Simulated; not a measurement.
# SiH2O: results and run times by method

SiH2O has 4 atoms, and is taken here with a charge of −1 and with spin multiplicity 2. A run at the PBE0/def2-TZVPD level (101 basis functions) needed 1.1 s, on 1 thread of an Intel Xeon 6975P-C (Granite Rapids). Every run below took under ten seconds.

Neighbour distances: Si–O 1.66 Å, Si–H 1.53 Å, O–H 0.96 Å. Single point, computed with an electronic-structure code. Settings: def2-TZVPD (101 functions); unrestricted; no search from other starts. PBE0 took 1.1 s on 1 thread of an Intel Xeon 6975P-C (Granite Rapids). Result: energy −365.74892 hartree.

Another geometry was used too. Neighbour distances: Si–O 1.59 Å, Si–H 1.47 Å, O–H 0.92 Å. The geometry need not be a minimum. Single point with forces, computed with an electronic-structure code. Settings: def2-mTZVPP (61 functions); restricted open-shell. r²SCAN took 2.8 s on 4 threads of an Arm Neoverse V2. Result: energy −365.85979 hartree.

The PBE0/def2-TZVPD run was launched with `dft run input.yaml --threads 1 --pin off --max-ram 2610MiB --events-out events.jsonl --progress --plain --runs-dir runs`.

Times are wall-clock times, each measured once on a host shared with other jobs, which makes it rough. The program was a development build of December 2026, and later builds may differ in speed. Unless noted, its times include a search for a lower state from other starts. The results hold for the settings shown, and need not be converged.
